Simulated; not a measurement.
# CH5ClGeSi at 8 levels of theory: results, times and hardware

CH5ClGeSi (SMILES Cl[SiH]1[CH2][GeH2]1) has 9 atoms, and is taken here as neutral and with spin multiplicity 1. A run at the CCSD(T)/def2-TZVPP level (233 basis functions) finished in 2.0 min, on 4 threads of an Arm Neoverse V1.

Neighbour distances include: Ge–Si 2.29 Å, Ge–C 2.02 Å, Si–Cl 2.05 Å, Si–C 1.86 Å. Single points, run with an electronic-structure code. Each run used 4 threads of an Arm Neoverse V1.

| Method | Basis | Energy (hartree) | Correlation energy (hartree) | HOMO–LUMO gap (eV) | Dipole (D) | Wall time | Notes |
| --- | --- | --- | --- | --- | --- | --- | --- |
| PBE-D4 | def2-TZVPP (233 functions) | −2867.15738 | – | 4.37 | 1.25 | 2.6 s | also forces |
| r²SCAN-D4 | def2-TZVPP (233 functions) | −2867.77412 | – | 4.85 | 1.28 | 5.5 s | also forces |
| B3LYP-D4 | def2-TZVPP (233 functions) | −2867.95666 | – | 5.84 | 1.25 | 5.0 s | also forces |
| PBE0-D4 | def2-TZVPP (233 functions) | −2867.28405 | – | 6.24 | – | 3.4 s |  |
| ωB97X-V | def2-TZVPP (233 functions) | −2867.54426 | – | 10.48 | – | 8.5 s |  |
| B2PLYP | def2-TZVPP (233 functions) | −2867.19856 | – | – | – | 5.5 s | 20 frozen orbitals |
| MP2 | def2-QZVPP (436 functions) | −2865.72869 | −1.04177 | – | – | 22 s | 20 frozen orbitals |
| CCSD(T) | def2-TZVPP (233 functions) | −2865.43645 | −0.81480 | – | – | 2.0 min | 20 frozen orbitals |

On like hardware and at like settings, r²SCAN-D4/def2-TZVPP took about 2.2 times as long as PBE-D4/def2-TZVPP, and B3LYP-D4/def2-TZVPP about 2.0 times. No ratio to PBE-D4/def2-TZVPP is drawn for the other higher levels, since the runs differ in settings.

The CCSD(T)/def2-TZVPP run was launched with `dft run in.yaml --threads 4 --pin off --events-out ev --progress --plain --max-ram 10444MiB`.

Each time is the wall time of a single run on a shared host, where other jobs can slow it. The times of the program are those of a development build of December 2026. Unless noted, its times include a search for a lower state from other starts. The results hold for the settings shown, and need not be converged.
